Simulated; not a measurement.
# C2H7OSi at 11 levels of theory: results, times and hardware

C2H7OSi (SMILES C[SiH](C)[O]) has 11 atoms, and is taken here as neutral and with spin multiplicity 2. A run at the CCSD(T)/def2-SVP level (95 basis functions) needed 15 s, on 4 threads of an Arm Neoverse V2. Every run below took under a minute.

Neighbour distances: Si–O 1.66 Å, Si–C 1.86 to 1.88 Å, Si–H 1.49 Å, C–H 1.09 Å. Single points, computed with an electronic-structure code. Settings: unrestricted. Each run used 4 threads of an Arm Neoverse V2.

| Method | Basis | Energy (hartree) | Correlation energy (hartree) | Dipole (D) | Wall time | Notes |
| --- | --- | --- | --- | --- | --- | --- |
| BLYP-D4 | def2-TZVPP (233 functions) | −445.15043 | – | – | 7.5 s |  |
| revPBE-D4 | def2-TZVPP (233 functions) | −445.10913 | – | – | 7.5 s |  |
| B97M-V | def2-TZVPP (233 functions) | −445.10670 | – | – | 36 s |  |
| r²SCAN-D4 | def2-TZVPP (233 functions) | −445.08876 | – | 2.40 | 25 s | also forces |
| HSE06-D4 | def2-TZVPP (233 functions) | −444.88386 | – | – | 13 s |  |
| PBE0-D4 | def2-TZVPP (233 functions) | −444.89962 | – | – | 13 s |  |
| r²SCAN0-D4 | def2-TZVPP (233 functions) | −445.06928 | – | – | 23 s |  |
| PBE-QIDH | def2-TZVPP (233 functions) | −444.78589 | – | – | 14 s | 8 frozen orbitals |
| MP2 | def2-TZVPP (233 functions) | −444.36294 | −0.66508 | – | 18 s | 8 frozen orbitals |
| RPA@PBE | def2-TZVPP (233 functions) | −444.81028 | −1.18250 | – | 14 s | 8 frozen orbitals |
| CCSD(T) | def2-SVP (95 functions) | −444.00445 | −0.60057 | – | 15 s | 8 frozen orbitals |

No ratio to BLYP-D4/def2-TZVPP is drawn for the higher levels, because of different settings or searches for a lower state.

The CCSD(T)/def2-SVP run was launched with `dft run in.yaml --threads 4 --pin off --events-out ev --progress --plain --max-ram 10444MiB`.

Times are wall-clock times, each measured once on a host shared with other jobs, which makes it rough. The program was a development build of December 2026, and later builds may differ in speed. Unless noted, its times include a search for a lower state from other starts. The results hold for the settings shown, and need not be converged.
